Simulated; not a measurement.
What HF and r²SCAN cost for C2H5ClFGa

C2H5ClFGa (SMILES [CH3][Ga-]1([F])[CH2][Cl+]1) has 10 atoms, and is taken here as neutral and with spin multiplicity 1. A run at the r²SCAN-D4/def2-SVP level (117 basis functions) took 6.3 s, on 2 threads of an Intel Xeon at 2.5 GHz (Skylake/Cascade Lake). Every run below took under ten seconds.

Neighbour distances include: Ga–Cl 2.55 Å, Ga–F 1.76 Å, Ga–C 2.03 Å, C–Cl 1.82 Å. Single points, computed with an electronic-structure code. Each one ran with 2 threads of an Intel Xeon at 2.5 GHz (Skylake/Cascade Lake).

Method     Basis                     Energy (hartree)  HOMO–LUMO gap (eV)  Wall time  Notes
r²SCAN-D4  def2-SVP (117 functions)  −2563.50542       5.84                6.3 s      no search from other starts
HF         STO-3G (47 functions)     −2531.22723       –                   2.1 s

No cost ratio is given, since the runs differ in settings.

The r²SCAN-D4/def2-SVP run was launched with:
    dft run input.yaml --threads 2 --pin off --max-ram 5220MiB --events-out events.jsonl --progress --plain --runs-dir runs

Times are wall-clock times, each measured once on a shared host, where other jobs can slow it. The times of the program are those of a development build of December 2026. Unless noted, its times include a search for a lower state from other starts. The results hold for the settings shown, and need not be converged.
